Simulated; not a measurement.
# How long does CCSDT(Q) take for HfO2?

HfO2 has 3 atoms, and is taken here as neutral and with spin multiplicity 5, which need not be its ground state. A run at the CCSDT(Q)/def2-SVP level (60 basis functions) took 1.7 min, on one NVIDIA H100 GPU and 2 threads of an AMD EPYC 7R13 (Zen 3). Every run below took under five minutes.

Neighbour distances: Hf–O 1.82 Å. Single points, run with an electronic-structure code. Settings: def2-SVP (60 functions); unrestricted; core potential.

| Method | Energy (hartree) | Correlation energy (hartree) | Dipole (D) | Wall time | Hardware | Notes |
| --- | --- | --- | --- | --- | --- | --- |
| LDA | −196.93985 | – | – | 10 s | 1 thread, AMD EPYC 7R13 (Zen 3) |  |
| PBE | −198.00401 | – | – | 22 s | 1 thread, AMD EPYC 7R13 (Zen 3) |  |
| r²SCAN | −198.08544 | – | 1.78 | 66 s | 1 thread, AMD EPYC 7R13 (Zen 3) | also forces |
| HF | −196.94048 | – | – | 7.5 s | 1 thread, AMD EPYC 7R13 (Zen 3) |  |
| B3LYP | −198.14493 | – | – | 12 s | 1 thread, AMD EPYC 7R13 (Zen 3) |  |
| PBE0 | −197.95894 | – | 1.83 | 12 s | 1 thread, AMD EPYC 7R13 (Zen 3) | also forces |
| ωB97M-V | −197.99898 | – | 1.96 | 92 s | 1 thread, AMD EPYC 7R13 (Zen 3) | also forces |
| B2PLYP | −197.82380 | – | – | 20 s | 1 thread, AMD EPYC 7R13 (Zen 3) | 6 frozen orbitals |
| RPA@PBE | −197.50610 | −0.75355 | – | 31 s | 1 thread, AMD EPYC 7R13 (Zen 3) | 6 frozen orbitals |
| CCSDT(Q) | −197.31633 | −0.37584 | – | 1.7 min | 1 × NVIDIA H100 + 2 threads, AMD EPYC 7R13 (Zen 3) | 6 frozen orbitals |

No ratio to PBE is drawn for the higher levels, because of different hardware or settings or searches for a lower state.

Another geometry was used too. Neighbour distances: Hf–O 2.01 Å. Single points, computed with an electronic-structure code. Settings: unrestricted; no search from other starts; core potential; started from an earlier run. Hardware for each run: 4 threads of an Arm Neoverse V2.

| Method | Basis | Energy (hartree) | Correlation energy (hartree) | Wall time | Notes |
| --- | --- | --- | --- | --- | --- |
| PBE-D4 | def2-TZVP (102 functions) | −198.24001 | – | 2.2 s |  |
| MP2 | def2-TZVP (102 functions) | −197.80654 | −0.59751 | 0.85 s | 2 frozen orbitals |
| CCSD(T) | def2-TZVPP (118 functions) | −197.89056 | −0.67739 | 13 s | 2 frozen orbitals |

No ratio to PBE-D4/def2-TZVP is drawn for MP2/def2-TZVP or CCSD(T)/def2-TZVPP, because of different settings or a start from an earlier run.

The CCSDT(Q)/def2-SVP run was launched with `dft run in.yaml --threads 2 --pin off --events-out ev --progress --plain --max-ram 24576MiB --backend cuda --devices 0, --max-vram 18GiB`.

Each time is the wall time of a single run on a shared host, where other jobs can slow it. Other jobs may have used the GPU too. The program was a development build of December 2026, and later builds may differ in speed. Unless noted, its times include a search for a lower state from other starts. The results hold for the settings shown, and need not be converged.
